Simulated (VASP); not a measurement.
# MgGe2N3: results and run times by method

The system is a crystal of composition MgGe2N3. A run at the r²SCAN level (6 atoms, 12×12×4 k mesh) needed 10 min in VASP, with 1 MPI rank on an AMD EPYC (Zen 5).

Cell: 6 atoms, space group P-3m1, edges of 3.063, 3.063 and 7.582 Å, angles of 90°, 90° and 120°, 10.27 Å³ per atom. Single points with forces and stress, run with VASP 6.6.1. Settings: a 12×12×4 k mesh; no spin polarisation.
- PBE (plane waves to 520 eV with PAW (Ge_d, Mg, N)): 58 s with 1 MPI rank on an Intel Xeon (Emerald Rapids); no gap, pressure −0.1 GPa, largest force 0.029 eV/Å
- r²SCAN (plane waves to 660 eV with PAW (Ge_d, Mg, N)): 10 min with 1 MPI rank on an AMD EPYC (Zen 5); no gap, pressure −6.2 GPa, largest force 0.144 eV/Å

No cost ratio is given, since the runs differ in hardware and settings. The time of r²SCAN includes a first step with PBE, which took 2.0 min.

Each step of the r²SCAN run was launched with `mpirun -np 1 vasp_std > vasp.out`.

Each time is the wall time of a single run on a host shared with other jobs, which makes it rough. Results belong to these settings; their convergence is not shown here.
